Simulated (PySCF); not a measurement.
# The cost of calculations on C2H11ClGeS2Si2

C2H11ClGeS2Si2 (SMILES C[SiH2][S][GeH2][S][SiH](C)Cl) has 19 atoms, and is taken here as neutral and with spin multiplicity 1. A run at the PBE0/6-31G* level (172 basis functions) took 31 s in PySCF, on 1 thread of an Arm Neoverse N1.

Neighbour distances include: Ge–S 2.20 to 2.22 Å, Si–Cl 2.01 Å, Si–S 2.17 Å, Si–C 1.89 Å. NMR calculation, computed with PySCF 2.14.0 (with in-house routines). Settings: 6-31G* (172 functions); density fitting. mPW1PW91 took 65 s on 1 thread of an Arm Neoverse N1. Result: mean C shielding 194.4 ppm, mean H shielding 29.66 ppm, HOMO–LUMO gap 6.81 eV.

The geometry is the same as above. Single point, run with PySCF 2.14.0 (with in-house routines). Settings: 6-31G* (172 functions); density fitting. PBE0 took 31 s on 1 thread of an Arm Neoverse N1. Result: energy −3994.15947 hartree, HOMO–LUMO gap 6.81 eV, dipole 0.78 D.

Each time is the wall time of a single run on a shared host, where other jobs can slow it. Results belong to these settings; their convergence is not shown here.
